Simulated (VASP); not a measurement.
What PBE and r²SCAN cost for Co2PtSi8

The system is a supercell of composition Co2PtSi8. A run at the r²SCAN level (11 atoms, 3×3×3 k mesh) took 5.1 min in VASP, with 1 MPI rank on an Intel Xeon.

Cell: 11 atoms, edges of 5.360 Å, angles of 90°, 14.00 Å³ per atom. Single points with forces and stress, run with VASP 6.6.1. Settings: no spin polarisation. Each one ran with 1 MPI rank on an Intel Xeon.

Method  Basis                     k mesh  Gap (eV)  Pressure (GPa)  Largest force (eV/Å)  Wall time
PBE     PAW (Co, Pt, Si), 520 eV  6×6×6   none      5.9             0.200                 9.5 min
r²SCAN  PAW (Co, Pt, Si), 580 eV  3×3×3   none      2.7             0.176                 5.1 min

No ratio is drawn from the two times, since the runs differ in settings. The time of r²SCAN includes a first step with PBE, which took 1.7 min.

Each step of the r²SCAN run was launched with:
    mpirun -np 1 vasp_std > vasp.out

Each time is the wall time of a single run on a host shared with other jobs, which makes it rough. Results belong to these settings; their convergence is not shown here.
